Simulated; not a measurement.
How long does r²SCAN take for C2H2BZn?

C2H2BZn has 6 atoms, and is taken here with a charge of −1 and with spin multiplicity 1. A run at the r²SCAN-D4/def2-SVPD level (110 basis functions) finished in 1.7 s, on 2 threads of an Intel Xeon at 2.7 GHz. Every run below took under ten seconds.

Neighbour distances: Zn–B 2.03 Å, C–C 1.26 Å, B–C 1.44 Å, B–H 1.19 Å. No bond of normal length joins C2HBZn and H, which come within 1.95 Å. Single points, computed with an electronic-structure code. Hardware for each run: 2 threads of an Intel Xeon at 2.7 GHz.

Method     Basis                      Energy (hartree)  Wall time  Notes
r²SCAN-D4  def2-SVPD (110 functions)  −1881.12460       1.7 s      no search from other starts
HF         STO-3G (35 functions)      −1857.29385       1.1 s

No ratio is drawn from the two times, since the runs differ in settings.

The r²SCAN-D4/def2-SVPD run was launched with:
    dft run input.yaml --threads 2 --pin off --max-ram 4350MiB --events-out events.jsonl --progress --plain --runs-dir runs

Each time is the wall time of a single run on a host shared with other jobs, which makes it rough. The program was a development build of December 2026, and later builds may differ in speed. Unless noted, its times include a search for a lower state from other starts. Results belong to these settings; their convergence is not shown here.
